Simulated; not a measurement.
# What PBE and RPA@PBE cost for C8H16I2NiO2

C8H16I2NiO2 has 29 atoms, and is taken here as neutral and with spin multiplicity 3, which need not be its ground state. A run at the RPA@PBE/def2-TZVP level (551 basis functions) took 22 s, on one NVIDIA H100 GPU and 2 threads of an AMD EPYC 7R13 (Zen 3), building on an earlier run. Every run below took under a minute.

Neighbour distances include: Ni–I 2.53 Å, Ni–O 2.01 Å, C–O 1.45 to 1.46 Å, C–C 1.52 to 1.53 Å. Single points, run with an electronic-structure code. Settings: unrestricted; no search from other starts. Hardware for each run: one NVIDIA H100 GPU and 2 threads of an AMD EPYC 7R13 (Zen 3).

| Method | Basis | Energy (hartree) | Correlation energy (hartree) | Dipole (D) | Wall time | Notes |
| --- | --- | --- | --- | --- | --- | --- |
| BLYP-D4 | def2-TZVP (551 functions) | −2568.80859 | – | – | 38 s | density fitting; core potential; started from an earlier run |
| PBE-D4 | def2-TZVP (551 functions) | −2568.15049 | – | 6.98 | 26 s | density fitting; core potential; started from an earlier run; also forces |
| r²SCAN-D4 | def2-TZVP (551 functions) | −2568.95440 | – | – | 31 s | density fitting; core potential; started from an earlier run |
| HF | STO-3G (138 functions) | −15648.04906 | – | – | 17 s |  |
| LC-ωPBE | def2-TZVP (551 functions) | −2568.56309 | – | – | 29 s | density fitting; core potential; started from an earlier run |
| PBE0-D4 | def2-TZVP (551 functions) | −2568.25547 | – | 7.30 | 28 s | density fitting; core potential; started from an earlier run; also forces |
| ωB97X-V | def2-TZVP (551 functions) | −2568.67550 | – | – | 47 s | density fitting; core potential; started from an earlier run |
| MP2 | def2-TZVP (551 functions) | −2565.83068 | −3.34021 | – | 24 s | 23 frozen orbitals; core potential; started from an earlier run |
| RPA@PBE | def2-TZVP (551 functions) | −2567.18890 | −4.97871 | – | 22 s | 23 frozen orbitals; core potential; started from an earlier run |

No ratio to PBE-D4/def2-TZVP is drawn for the higher levels, because of different settings or a start from an earlier run. ⟨S²⟩ of the unrestricted determinant reaches 2.95, against 2.00 for a pure spin state. A busy host probably lengthened these runs.

The RPA@PBE/def2-TZVP run was launched with `dft run in.yaml --threads 2 --pin off --events-out ev --progress --plain --max-ram 32768MiB --backend cuda --devices 0, --max-vram 18GiB`.

Times are wall-clock times, each measured once on a host shared with other jobs, which makes it rough. Other jobs may have used the GPU too. The program was a development build of December 2026, and later builds may differ in speed. Results belong to these settings; their convergence is not shown here.
